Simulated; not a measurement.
# Timings for CH6O3Zr: LDA, CCSD(T) and more

CH6O3Zr (SMILES [CH3][Zr]([OH])([OH])[OH]) has 11 atoms, and is taken here as neutral and with spin multiplicity 1. A run at the CCSD(T)/def2-TZVPP level (264 basis functions) needed 6.6 min, on 4 threads of an Arm Neoverse V1. Every run below took under ten minutes.

Neighbour distances: Zr–O 1.92 to 1.93 Å, Zr–C 2.23 Å, O–H 0.95 Å, C–H 1.10 Å. Single points, computed with an electronic-structure code. Settings: core potential. Each one ran with 4 threads of an Arm Neoverse V1.

| Method | Basis | Energy (hartree) | Correlation energy (hartree) | HOMO–LUMO gap (eV) | Dipole (D) | Wall time | Notes |
| --- | --- | --- | --- | --- | --- | --- | --- |
| LDA | def2-TZVPP (264 functions) | −312.65752 | – | 5.09 | – | 1.5 s |  |
| revPBE-D4 | def2-TZVPP (264 functions) | −314.74315 | – | 4.97 | – | 2.5 s |  |
| B97M-V | def2-TZVPP (264 functions) | −314.71374 | – | 5.43 | – | 12 s |  |
| r²SCAN-D4 | def2-TZVPP (264 functions) | −314.66523 | – | 5.68 | 2.42 | 6.0 s | also forces |
| HSE06-D4 | def2-TZVPP (264 functions) | −314.45662 | – | 6.26 | – | 3.8 s |  |
| PBE0-D4 | def2-TZVPP (264 functions) | −314.47107 | – | 6.98 | – | 3.5 s |  |
| r²SCAN0-D4 | def2-TZVPP (264 functions) | −314.58364 | – | 7.53 | – | 5.5 s |  |
| B2PLYP | def2-TZVPP (264 functions) | −314.50809 | – | – | – | 7.0 s | 4 frozen orbitals |
| MP2 | def2-QZVPP (489 functions) | −314.21542 | −1.38757 | – | – | 23 s | 4 frozen orbitals |
| RPA@PBE | def2-TZVPP (264 functions) | −314.67048 | −1.93717 | – | – | 8.0 s | 4 frozen orbitals |
| CCSD(T) | def2-TZVPP (264 functions) | −314.13830 | −1.32770 | – | – | 6.6 min | 4 frozen orbitals |

On like hardware and at like settings, B2PLYP/def2-TZVPP took about 4.7 times as long as LDA/def2-TZVPP, RPA@PBE/def2-TZVPP about 5.3 times and CCSD(T)/def2-TZVPP about 270 times. No ratio to LDA/def2-TZVPP is drawn for r²SCAN-D4/def2-TZVPP or MP2/def2-QZVPP, since the runs differ in settings.

The CCSD(T)/def2-TZVPP run was launched with `dft run in.yaml --threads 4 --pin off --events-out ev --progress --plain --max-ram 10444MiB`.

Times are wall-clock times, each measured once on a shared host, where other jobs can slow it. The program was a development build of December 2026, and later builds may differ in speed. Unless noted, its times include a search for a lower state from other starts. The results hold for the settings shown, and need not be converged.
